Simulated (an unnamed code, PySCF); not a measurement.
How long does CCSDT(Q) take for GeH3?

GeH3 has 4 atoms, and is taken here with a charge of +1 and with spin multiplicity 1. A run at the CCSDT(Q)/cc-pVTZ level (85 basis functions) needed 12 s in the unnamed code, on 1 thread of an Intel Xeon Platinum 8488C (Sapphire Rapids).

Neighbour distances: Ge–H 1.54 Å. Single points, run with the unnamed code.

Method               Basis                       Energy (hartree)  Correlation energy (hartree)  HOMO–LUMO gap (eV)  Wall time  Hardware                                               Notes
BLYP                 cc-pVTZ (85 functions)      −2078.51861       –                             –                   0.66 s     1 thread, Intel Xeon Platinum 8488C (Sapphire Rapids)
PBE                  cc-pVTZ (85 functions)      −2078.13922       –                             3.56                0.60 s     1 thread, Intel Xeon Platinum 8488C (Sapphire Rapids)
r²SCAN               cc-pVTZ (85 functions)      −2078.44680       –                             –                   1.4 s      1 thread, Intel Xeon Platinum 8488C (Sapphire Rapids)  also forces
HF                   cc-pVTZ (85 functions)      −2076.80387       –                             –                   0.57 s     1 thread, Intel Xeon Platinum 8488C (Sapphire Rapids)  unrestricted
B3LYP                cc-pVTZ (85 functions)      −2078.51531       –                             –                   0.69 s     1 thread, Intel Xeon Platinum 8488C (Sapphire Rapids)
HSE06                6-31G (35 functions)        −2077.79863       –                             –                   0.63 s     1 thread, Arm Neoverse V2
ωB97X-V              cc-pVTZ (85 functions)      −2078.27315       –                             –                   2.1 s      1 thread, Intel Xeon Platinum 8488C (Sapphire Rapids)
B2PLYP               cc-pVTZ (85 functions)      −2078.04828       –                             –                   1.4 s      1 thread, Intel Xeon Platinum 8488C (Sapphire Rapids)  14 frozen orbitals
RPA@PBE              cc-pVTZ (85 functions)      −2077.01081       −0.23251                      –                   1.2 s      1 thread, Intel Xeon Platinum 8488C (Sapphire Rapids)  14 frozen orbitals
FIC-NEVPT4(SD)(6,5)  6-31G (35 functions)        −2076.47571       –                             –                   0.99 s     1 thread, Arm Neoverse V2                              frozen core
CCSD(T)              cc-pVTZ (85 functions)      −2076.93210       −0.12820                      –                   3.0 s      1 thread, Intel Xeon Platinum 8488C (Sapphire Rapids)  14 frozen orbitals; also forces
CCSD(T)              def2-QZVPP (179 functions)  −2076.94125       −0.13345                      –                   3.2 s      1 × NVIDIA H100 + 2 threads, AMD EPYC 7R13 (Zen 3)     14 frozen orbitals
BCCD(T)              cc-pVTZ (85 functions)      −2076.93210       −0.12821                      –                   1.4 s      1 thread, Intel Xeon Platinum 8488C (Sapphire Rapids)  14 frozen orbitals
CCSDT                def2-SVPD (62 functions)    −2076.61444       −0.11368                      –                   1.5 s      1 thread, Intel Xeon Platinum 8488C (Sapphire Rapids)  14 frozen orbitals; density fitting
CCSDT(Q)             cc-pVTZ (85 functions)      −2076.93268       −0.12879                      –                   12 s       1 thread, Intel Xeon Platinum 8488C (Sapphire Rapids)  14 frozen orbitals
CCSDTQ               cc-pVDZ (42 functions)      −2076.84051       −0.11068                      –                   19 s       1 thread, Intel Xeon at 2.5 GHz                        14 frozen orbitals
full CI              cc-pVDZ (42 functions)      −2076.84051       –                             –                   49 s       1 thread, Intel Xeon at 2.5 GHz                        14 frozen orbitals; also forces

At the same numerical settings on the same kind of machine, RPA@PBE/cc-pVTZ took about 0.58 times as long as ωB97X-V/cc-pVTZ, BCCD(T)/cc-pVTZ about 0.67 times and CCSDT(Q)/cc-pVTZ about 5.8 times. A ratio under one can come from fewer iterations or a quieter host. No ratio to ωB97X-V/cc-pVTZ is drawn for some of the others, since the runs differ in hardware or settings. CCSDT(Q)/cc-pVTZ lies 0.58 millihartree below CCSD(T)/cc-pVTZ.

Another geometry was used too. Neighbour distances: Ge–H 1.52 Å. Single points, computed with PySCF 2.14.0. Settings: def2-TZVPP (90 functions); density fitting.

Method     Energy (hartree)  Correlation energy (hartree)  HOMO–LUMO gap (eV)  Notes
PBE-D4     −2078.12863       –                             4.88
r²SCAN-D4  −2078.43634       –                             5.53
B3LYP-D4   −2078.50527       –                             6.65
PBE-QIDH   −2077.80731       –                             –                   14 frozen orbitals
MP2        −2077.03023       −0.23452                      –                   9 frozen orbitals
CCSD(T)    −2077.05233       −0.25662                      –                   9 frozen orbitals

MP2 gives 91 % of the correlation energy of CCSD(T).

The CCSDT(Q)/cc-pVTZ run was launched with:
    dft run in.yaml --threads 1 --pin off --events-out ev --progress --plain --max-ram 2393MiB

Each time is the wall time of a single run on a host shared with other jobs, which makes it rough. Other jobs may have used the GPU too. The times of the unnamed code are those of a development build of December 2026. Unless noted, its times include a search for a lower state from other starts. Results belong to these settings; their convergence is not shown here.
